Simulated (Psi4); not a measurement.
# C2H2NO: results and run times by method

C2H2NO has 6 atoms, and is taken here with a charge of +1 and with spin multiplicity 1. A run at the MP3/6-311+G** level (100 basis functions) needed 14 s in Psi4, on 1 thread of an Intel Xeon Platinum 8488C (Sapphire Rapids). Every run below took under a minute.

Neighbour distances include: C–O 1.16 Å, C–N 1.31 Å, C–C 1.34 Å, N–H 1.02 Å. Single points, run with Psi4 1.11. Settings: 6-311+G** (100 functions).

| Method | Energy (hartree) | Correlation energy (hartree) | HOMO–LUMO gap (eV) | Wall time | Hardware | Notes |
| --- | --- | --- | --- | --- | --- | --- |
| M06-L | −207.03955 | – | 2.71 | 27 s | 1 thread, Intel Xeon 6975P-C (Granite Rapids) | also forces |
| BHLYP | −206.93332 | – | 7.72 | 15 s | 1 thread, Intel Xeon 6975P-C (Granite Rapids) | also forces |
| M06-2X | −206.96717 | – | 7.45 | 25 s | 1 thread, Intel Xeon 6975P-C (Granite Rapids) | also forces |
| PBE0 | −206.81969 | – | 4.83 | 16 s | 1 thread, Intel Xeon 6975P-C (Granite Rapids) | also forces |
| DSD-PBEP86 | −206.67386 | – | – | 17 s | 1 thread, Intel Xeon Platinum 8488C (Sapphire Rapids) | 4 frozen orbitals; density fitting for correlation |
| MP3 | −206.51991 | −0.62335 | – | 14 s | 1 thread, Intel Xeon Platinum 8488C (Sapphire Rapids) | 4 frozen orbitals |

On like hardware and at like settings, M06-2X took about as long as M06-L. No ratio to M06-L is drawn for PBE0, DSD-PBEP86 or MP3, since the runs differ in hardware or settings.

The MP3 run was launched with `python c2h2no.py`.

Times are wall-clock times, each measured once on a host shared with other jobs, which makes it rough. Results belong to these settings; their convergence is not shown here.
